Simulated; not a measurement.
# How long does r²SCAN take for CH6Ge2S?

CH6Ge2S (SMILES [CH3][GeH]=[GeH][SH]) has 10 atoms, and is taken here as neutral and with spin multiplicity 1. A run at the r²SCAN-D4/def2-SVP level (126 basis functions) needed 6.0 s, on 2 threads of an AMD EPYC (Zen 3). Every run below took under ten seconds.

Neighbour distances include: Ge–Ge 2.63 Å, Ge–S 2.21 Å, Ge–C 2.03 Å, Ge–H 1.61 to 1.64 Å. Single points, computed with an electronic-structure code. Each one ran with 2 threads of an AMD EPYC (Zen 3).
- r²SCAN-D4 (def2-SVP, 126 functions; no search from other starts): 6.0 s; energy −4593.15194 hartree
- HF (STO-3G, 56 functions): 1.4 s; energy −4537.50620 hartree

No cost ratio is given, since the runs differ in settings.

The r²SCAN-D4/def2-SVP run was launched with `dft run input.yaml --threads 2 --pin off --max-ram 4350MiB --events-out events.jsonl --progress --plain --runs-dir runs`.

Times are wall-clock times, each measured once on a shared host, where other jobs can slow it. The program was a development build of December 2026, and later builds may differ in speed. Unless noted, its times include a search for a lower state from other starts. Results belong to these settings; their convergence is not shown here.
